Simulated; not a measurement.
# CH7BFN: results and run times by method

CH7BFN has 11 atoms, and is taken here as neutral and with spin multiplicity 1. A geometry optimisation at the B3LYP-D4/6-31G* level (74 basis functions) finished in 40 s, on 1 thread of an Arm Neoverse V2. Every run below took under a minute.

Neighbour distances at the start include: B–N 1.40 Å, B–C 1.58 Å, F–H 0.93 Å, N–H 1.01 Å. No bond of normal length joins CH6BN and HF, which come within 1.86 Å. Geometry optimisation, computed with an electronic-structure code. Settings: 6-31G* (74 functions). B3LYP-D4 took 40 s on 1 thread of an Arm Neoverse V2. Result: energy −221.80591 hartree, dipole 2.71 D.

Neighbour distances at the start include: B–N 1.48 Å, B–C 1.57 Å, F–H 0.93 Å, N–H 1.01 to 1.02 Å. No bond of normal length joins CH6BN and HF, which come within 2.25 Å. Geometry optimisation, computed with an electronic-structure code. Settings: cc-pVDZ (91 functions). r²SCAN-D4 took 32 s on 2 threads of an Arm Neoverse V1. Result: energy −221.70168 hartree, dipole 3.27 D.

The B3LYP-D4/6-31G* run was launched with `dft run input.yaml --threads 1 --pin off --max-ram 2048MiB --backend cpu --events-out ev --progress --plain --runs-dir out`.

Each time is the wall time of a single run on a shared host, where other jobs can slow it. The times of the program are those of a development build of December 2026. Unless noted, its times include a search for a lower state from other starts. Results belong to these settings; their convergence is not shown here.
